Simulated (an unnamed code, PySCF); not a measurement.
# C5H4FN: results and run times by method

C5H4FN (SMILES [H]N=CC(F)=CC#C) has 11 atoms, and is taken here as neutral and with spin multiplicity 1. An NMR calculation at the PBE0/6-311+G(2d,p) level (213 basis functions) took 20 s in PySCF, on 1 thread of an Arm Neoverse V2.

Neighbour distances include: C–F 1.35 Å, C–N 1.26 Å, C–C 1.20 to 1.46 Å, N–H 1.02 Å. NMR calculations, computed with PySCF 2.14.0 (with in-house routines). Settings: density fitting. Each run used 1 thread of an Arm Neoverse V2.
- HCTH407 (6-311G**, 150 functions): 15 s; mean C shielding 69.6 ppm, mean H shielding 24.87 ppm, HOMO–LUMO gap 3.08 eV
- PBE0 (6-311+G(2d,p), 213 functions; continuum solvent, acetone; also field gradients and a triplet excitation): 20 s; mean C shielding 65.4 ppm, mean H shielding 24.49 ppm, HOMO–LUMO gap 4.90 eV
- X3LYP (IGLO-II, 178 functions; continuum solvent, dichloromethane; also field gradients and a triplet excitation): 14 s; mean C shielding 61.0 ppm, mean H shielding 24.98 ppm, HOMO–LUMO gap 4.69 eV

No ratio to HCTH407/6-311G** is drawn for PBE0/6-311+G(2d,p) or X3LYP/IGLO-II, since the runs differ in settings.

Another geometry was used too. Neighbour distances include: C–F 1.35 Å, C–N 1.26 Å, C–C 1.20 to 1.45 Å, N–H 1.02 Å. Single point, computed with the unnamed code. Settings: def2-SVP (118 functions); no search from other starts. r²SCAN-D4 result: energy −346.96068 hartree.

The r²SCAN-D4/def2-SVP run was launched with `dft run input.yaml --threads 2 --pin off --max-ram 4350MiB --events-out events.jsonl --progress --plain --runs-dir runs`.

Times are wall-clock times, each measured once on a shared host, where other jobs can slow it. Results belong to these settings; their convergence is not shown here.
